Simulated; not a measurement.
# How long does r²SCAN take for Si2H4OF2?

Si2H4OF2 (SMILES F[SiH3].O=[SiH]F) has 9 atoms, and is taken here as neutral and with spin multiplicity 1. A run at the r²SCAN-D4/def2-SVP level (98 basis functions) took 1.5 s, on 1 thread of an Intel Xeon 6975P-C (Granite Rapids).

Neighbour distances: Si–F 1.60 to 1.62 Å, Si–O 1.50 Å, Si–H 1.43 to 1.46 Å. No bond of normal length joins SiHOF and SiH3F, which come within 2.77 Å. Single points, run with an electronic-structure code. Each run used 1 thread of an Intel Xeon 6975P-C (Granite Rapids).
- r²SCAN-D4 (def2-SVP, 98 functions; no search from other starts): 1.5 s; energy −855.81168 hartree, HOMO–LUMO gap 5.82 eV
- HF (STO-3G, 37 functions): 0.16 s; energy −843.38149 hartree

No ratio is drawn from the two times, since the runs differ in settings.

The r²SCAN-D4/def2-SVP run was launched with `dft run input.yaml --threads 1 --pin off --max-ram 2610MiB --events-out events.jsonl --progress --plain --runs-dir runs`.

Each time is the wall time of a single run on a host shared with other jobs, which makes it rough. The program was a development build of December 2026, and later builds may differ in speed. Unless noted, its times include a search for a lower state from other starts. The results hold for the settings shown, and need not be converged.
